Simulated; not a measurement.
# The cost of calculations on C6H4S2

C6H4S2 (SMILES C#Cc1ccsc1S) has 12 atoms, and is taken here as neutral and with spin multiplicity 1. A run at the CCSD(T)/def2-SVP level (140 basis functions) finished in 42 s, on 2 threads of an Arm Neoverse V2.

Neighbour distances: C–S 1.74 to 1.76 Å, C–C 1.21 to 1.44 Å, S–H 1.35 Å, C–H 1.07 to 1.09 Å. Single points, computed with an electronic-structure code. Each one ran with 2 threads of an Arm Neoverse V2.
- MP2 (def2-TZVPP, 326 functions; 16 frozen orbitals): 16 s; energy −1025.89374 hartree, correlation energy −1.27965 hartree
- CCSD(T) (def2-SVP, 140 functions; 16 frozen orbitals): 42 s; energy −1025.20841 hartree, correlation energy −1.12895 hartree

No ratio is drawn from the two times, since the runs differ in settings.

Another geometry was used too. Neighbour distances: C–S 1.73 to 1.75 Å, C–C 1.20 to 1.42 Å, S–H 1.33 Å, C–H 1.05 to 1.08 Å. Single point, run with an electronic-structure code. Settings: def2-SVP (140 functions); no search from other starts. r²SCAN-D4 took 3.6 s on 2 threads of an Arm Neoverse V2. Result: energy −1026.73931 hartree, HOMO–LUMO gap 3.78 eV.

The CCSD(T)/def2-SVP run was launched with `dft run input.yaml --threads 2 --pin off --max-ram 5220MiB --events-out events.jsonl --progress --plain --runs-dir runs`.

Times are wall-clock times, each measured once on a shared host, where other jobs can slow it. The times of the program are those of a development build of December 2026. Unless noted, its times include a search for a lower state from other starts. The results hold for the settings shown, and need not be converged.
